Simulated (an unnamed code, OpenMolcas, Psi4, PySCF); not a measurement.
# The cost of calculations on B2NH2OF

B2NH2OF (SMILES OB1NB1F) has 7 atoms, and is taken here as neutral and with spin multiplicity 1. A run at the CCSD(T)/def2-SVP level (80 basis functions) finished in 16 s in the unnamed code, on 1 thread of an Arm Neoverse V2. Every run below took under five minutes.

Neighbour distances include: B–F 1.32 Å, B–O 1.35 Å, B–N 1.40 to 1.42 Å, B–B 1.60 Å. Single points, run with the unnamed code. Settings: def2-SVP (80 functions). Each run used 1 thread of an Arm Neoverse V2.

| Method | Energy (hartree) | Correlation energy (hartree) | HOMO–LUMO gap (eV) | Wall time | Notes |
| --- | --- | --- | --- | --- | --- |
| PBE | −280.31604 | – | 5.25 | 4.5 s |  |
| SVWN5 | −278.47943 | – | 5.10 | 3.3 s |  |
| r²SCAN | −280.48653 | – | 5.86 | 8.4 s |  |
| HF | −279.18859 | – | 14.70 | 1.6 s |  |
| HSE06 | −280.31379 | – | 6.86 | 6.9 s |  |
| ωB97M-V | −280.54833 | – | 12.07 | 48 s |  |
| ωB97X | −280.56193 | – | 12.43 | 18 s |  |
| PBE-QIDH | −280.21726 | – | – | 8.1 s | 5 frozen orbitals |
| MP2 | −279.87601 | −0.68742 | – | 1.9 s | 5 frozen orbitals |
| RPA@PBE0 | −280.11267 | −0.94550 | – | 8.7 s | 5 frozen orbitals |
| CCSD(T) | −279.91618 | −0.72759 | – | 16 s | 5 frozen orbitals |

At the same numerical settings on the same kind of machine, PBE-QIDH took about 1.8 times as long as PBE, MP2 about 0.42 times and RPA@PBE0 about 1.9 times. A ratio under one can come from fewer iterations or a quieter host. No ratio to PBE is drawn for r²SCAN or CCSD(T), since the runs differ in settings. MP2 gives 94 % of the correlation energy of CCSD(T).

The geometry is the same as above. Single points, computed with Psi4 1.11. Settings: def2-SVP (80 functions).

| Method | Energy (hartree) | Correlation energy (hartree) | HOMO–LUMO gap (eV) | Dipole (D) | Hardware | Notes |
| --- | --- | --- | --- | --- | --- | --- |
| PBE-D3(BJ) | −280.31970 | – | 5.25 | 1.23 | 1 thread, AMD EPYC 7R43 (Zen 3) | density fitting |
| r²SCAN | −280.48653 | – | 5.86 | 1.22 | 1 thread, AMD EPYC 9B14 (Zen 4) |  |
| HF | −279.18859 | – | 14.70 | 1.18 | 1 thread, AMD EPYC 7R43 (Zen 3) |  |
| B3LYP | −280.63635 | – | 7.22 | 1.21 | 1 thread, AMD EPYC 9B14 (Zen 4) | also forces |
| B2PLYP | −280.38262 | – | – | – | 1 thread, AMD EPYC 9B14 (Zen 4) | 5 frozen orbitals; density fitting for correlation |
| MP2 | −279.87601 | −0.68742 | – | – | 1 thread, AMD EPYC 7R43 (Zen 3) | 5 frozen orbitals |
| MP3 | −279.88735 | −0.69876 | – | – | 1 thread, Intel Xeon 6975P-C (Granite Rapids) | 5 frozen orbitals |
| CCSD | −279.89677 | −0.70818 | – | – | 1 thread, AMD EPYC 7R43 (Zen 3) | 5 frozen orbitals |

MP2 gives 97 % of the correlation energy of CCSD.

The geometry is the same as above. Single points, run with PySCF 2.14.0. Settings: def2-SVP (80 functions). Each one ran with 1 thread of an Intel Xeon at 2.7 GHz.

| Method | Energy (hartree) | Correlation energy (hartree) | HOMO–LUMO gap (eV) | Dipole (D) | Notes |
| --- | --- | --- | --- | --- | --- |
| PBE | −280.31604 | – | 5.25 | 1.23 |  |
| r²SCAN | −280.48653 | – | 5.86 | 1.22 |  |
| B3LYP | −280.63635 | – | 7.22 | 1.21 |  |
| B2PLYP | −280.38262 | – | – | – | 5 frozen orbitals |
| CCSD(T) | −279.91618 | −0.72759 | – | – | 5 frozen orbitals |

The geometry is the same as above. Single points, computed with OpenMolcas 26.06. Settings: def2-SVP (80 functions). Each run used 1 thread of an AMD EPYC 7R43 (Zen 3).

| Method | Energy (hartree) | Correlation energy (hartree) | HOMO–LUMO gap (eV) | Dipole (D) | Notes |
| --- | --- | --- | --- | --- | --- |
| PBE | −280.31604 | – | 5.25 | 1.23 | also forces |
| r²SCAN | −280.48653 | – | 5.86 | 1.22 | also forces |
| HF | −279.18859 | – | 14.70 | 1.18 | also forces |
| B3LYP | −280.63635 | – | 7.22 | 1.21 | also forces |
| B2PLYP | −280.38262 | – | – | – | 5 frozen orbitals |
| MP2 | −279.87601 | −0.68742 | – | – | 5 frozen orbitals |
| CCSD(T) | −279.91618 | −0.72759 | – | – | 5 frozen orbitals |

MP2 gives 94 % of the correlation energy of CCSD(T).

The CCSD(T) (unnamed code) run was launched with `dft run run.yaml --threads 1 --pin off --max-ram 3480MiB --events-out events.jsonl --progress --plain --runs-dir runs`.

Each time is the wall time of a single run on a host shared with other jobs, which makes it rough. The unnamed code was a development build of December 2026, and later builds may differ in speed. Unless noted, its times include a search for a lower state from other starts. Results belong to these settings; their convergence is not shown here.
